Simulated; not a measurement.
# The cost of calculations on LaSb

The system is a crystal of composition LaSb. A run at the r²SCAN level (4 atoms, 6×6×10 k mesh) finished in 27 s, on 2 threads of an Arm Neoverse V2.

Cell: 4 atoms, space group P4/nmm, edges of 5.889, 5.889 and 3.556 Å, angles of 90°, 30.83 Å³ per atom. Single points with forces, stress and populations, computed with an electronic-structure code. Settings: a 6×6×10 k mesh; no spin polarisation. Each run used 2 threads of an Arm Neoverse V2.

| Method | Basis | Gap (eV) | Pressure (GPa) | Largest force (eV/Å) | Wall time | Notes |
| --- | --- | --- | --- | --- | --- | --- |
| LDA | PAW, 420 eV | none | −4.2 | 0.080 | 9.1 s |  |
| PBEsol | PAW, 420 eV | none | −2.8 | 0.036 | 9.2 s |  |
| r²SCAN | PAW, 500 eV | none | 0.1 | 0.043 | 27 s | also fields on a grid |

No ratio to LDA is drawn for r²SCAN, since the runs differ in settings.

The r²SCAN run was launched with `dft run input.yaml --threads 2 --pin off --max-ram 2662MiB --backend cpu --events-out ev --progress --plain --runs-dir out`.

Each time is the wall time of a single run on a shared host, where other jobs can slow it. The program was a development build of December 2026, and later builds may differ in speed. Results belong to these settings; their convergence is not shown here.
